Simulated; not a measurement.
# How long does PBE0 take for CH4InSi?

CH4InSi has 7 atoms, and is taken here with a charge of +1 and with spin multiplicity 3, which need not be its ground state. A run at the PBE0/def2-TZVPD level (172 basis functions) needed 28 s, on 1 thread of an AMD EPYC (Zen 3). Every run below took under a minute.

Neighbour distances: In–C 2.71 Å, Si–C 1.74 Å, Si–H 1.48 Å, C–H 1.10 Å. Single point, run with an electronic-structure code. Settings: def2-TZVPD (172 functions); unrestricted; core potential. PBE0 took 28 s on 1 thread of an AMD EPYC (Zen 3). Result: energy −519.63396 hartree.

Another geometry was used too. Neighbour distances: In–C 2.60 Å, Si–C 1.80 Å, Si–H 1.46 Å, C–H 1.09 Å. Single point, computed with an electronic-structure code. Settings: def2-SVP (78 functions); unrestricted; no search from other starts; core potential. r²SCAN-D4 took 7.8 s on 1 thread of an AMD EPYC (Zen 3). Result: energy −519.67652 hartree.

The PBE0/def2-TZVPD run was launched with `dft run input.yaml --threads 1 --pin off --max-ram 2610MiB --events-out events.jsonl --progress --plain --runs-dir runs`.

Times are wall-clock times, each measured once on a host shared with other jobs, which makes it rough. The program was a development build of December 2026, and later builds may differ in speed. Unless noted, its times include a search for a lower state from other starts. Results belong to these settings; their convergence is not shown here.
